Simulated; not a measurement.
# The cost of calculations on C2H5NSi

C2H5NSi has 9 atoms, and is taken here as neutral and with spin multiplicity 1. A run at the CCSD(T)/def2-TZVPP level (205 basis functions) finished in 59 s, on 2 threads of an Arm Neoverse V2. Every run below took under five minutes.

Neighbour distances include: Si–C 1.76 to 1.90 Å, C–N 1.50 Å, C–C 1.33 Å, Si–H 1.49 Å. Single points, computed with an electronic-structure code. Settings: def2-TZVPP (205 functions). Hardware for each run: 2 threads of an Arm Neoverse V2.
- PBE-D4: 1.9 s; energy −423.04166 hartree
- r²SCAN-D4: 4.2 s; energy −423.24859 hartree
- B3LYP-D4: 2.5 s; energy −423.38694 hartree
- PBE0-D4: 2.6 s; energy −423.07498 hartree, HOMO–LUMO gap 4.37 eV
- ωB97M-V: 8.5 s; energy −423.27434 hartree
- CCSD(T) (8 frozen orbitals): 59 s; energy −422.62397 hartree, correlation energy −0.71495 hartree

On like hardware and at like settings, r²SCAN-D4 took about 2.2 times as long as PBE-D4, ωB97M-V about 4.6 times and CCSD(T) about 32 times.

The CCSD(T) run was launched with `dft run in.yaml --threads 2 --pin off --events-out ev --progress --plain --max-ram 4352MiB`.

Each time is the wall time of a single run on a host shared with other jobs, which makes it rough. The program was a development build of December 2026, and later builds may differ in speed. Unless noted, its times include a search for a lower state from other starts. The results hold for the settings shown, and need not be converged.
